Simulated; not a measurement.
# Timings for NH2SeBr: r²SCAN, CCSD(T) and more

NH2SeBr (SMILES N=[SeH]Br) has 5 atoms, and is taken here as neutral and with spin multiplicity 1. A run at the CCSD(T)/def2-TZVPP level (155 basis functions) needed 1.9 min, on 2 threads of an Intel Xeon at 2.5 GHz (Skylake/Cascade Lake). Every run below took under five minutes.

Neighbour distances: Se–Br 2.48 Å, N–Se 1.70 Å, Se–H 1.48 Å, N–H 1.02 Å. Single points, computed with an electronic-structure code. Each run used 2 threads of an Intel Xeon at 2.5 GHz (Skylake/Cascade Lake).

| Method | Basis | Energy (hartree) | Correlation energy (hartree) | HOMO–LUMO gap (eV) | Dipole (D) | Wall time | Notes |
| --- | --- | --- | --- | --- | --- | --- | --- |
| PBE0 | def2-TZVPD (169 functions) | −5030.98682 | – | 4.71 | 2.58 | 13 s | also forces |
| CCSD(T) | def2-TZVPP (155 functions) | −5028.63796 | −0.82748 | – | – | 1.9 min | 19 frozen orbitals |

No cost ratio is given, since the runs differ in settings.

Another geometry was used too. Neighbour distances: Se–Br 2.41 Å, N–Se 1.65 Å, Se–H 1.49 Å, N–H 1.01 Å. Single point, computed with an electronic-structure code. Settings: def2-SVP (88 functions); no search from other starts. r²SCAN-D4 took 2.1 s on 2 threads of an Intel Xeon at 2.5 GHz (Skylake/Cascade Lake). Result: energy −5030.90268 hartree.

The CCSD(T)/def2-TZVPP run was launched with `dft run input.yaml --threads 2 --pin off --max-ram 4350MiB --events-out events.jsonl --progress --plain --runs-dir runs`.

Times are wall-clock times, each measured once on a shared host, where other jobs can slow it. The program was a development build of December 2026, and later builds may differ in speed. Unless noted, its times include a search for a lower state from other starts. The results hold for the settings shown, and need not be converged.
